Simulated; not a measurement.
# How long does RPA@PBE take for Au3Te2?

Au3Te2 has 5 atoms, and is taken here as neutral and with spin multiplicity 2. A run at the RPA@PBE/def2-TZVP level (220 basis functions) finished in 18 s, on 4 threads of an Intel Xeon Platinum 8259CL (Cascade Lake), building on an earlier run. Every run below took under a minute.

Neighbour distances: Au–Au 3.09 Å, Au–Te 2.75 Å. Single points, run with an electronic-structure code. Settings: def2-TZVP (220 functions); unrestricted; no search from other starts; core potential; started from an earlier run. Each run used 4 threads of an Intel Xeon Platinum 8259CL (Cascade Lake).

| Method | Energy (hartree) | Correlation energy (hartree) | Wall time | Notes |
| --- | --- | --- | --- | --- |
| LDA | −942.10318 | – | 5.5 s |  |
| PBE-D4 | −943.55428 | – | 10 s | also forces |
| r²SCAN-D4 | −943.80790 | – | 17 s |  |
| CAM-B3LYP-D4 | −943.25238 | – | 25 s |  |
| PBE0-D4 | −943.43423 | – | 17 s |  |
| B2PLYP | −942.46928 | – | 24 s | 8 frozen orbitals |
| MP2 | −940.73361 | −2.22796 | 16 s | 8 frozen orbitals |
| RPA@PBE | −941.18445 | −2.80528 | 18 s | 8 frozen orbitals |

No ratio to PBE-D4 is drawn for the higher levels, since the runs differ in settings.

The RPA@PBE run was launched with `dft run in.yaml --threads 4 --pin off --events-out ev --progress --plain --max-ram 4787MiB`.

Each time is the wall time of a single run on a shared host, where other jobs can slow it. The times of the program are those of a development build of December 2026. Results belong to these settings; their convergence is not shown here.
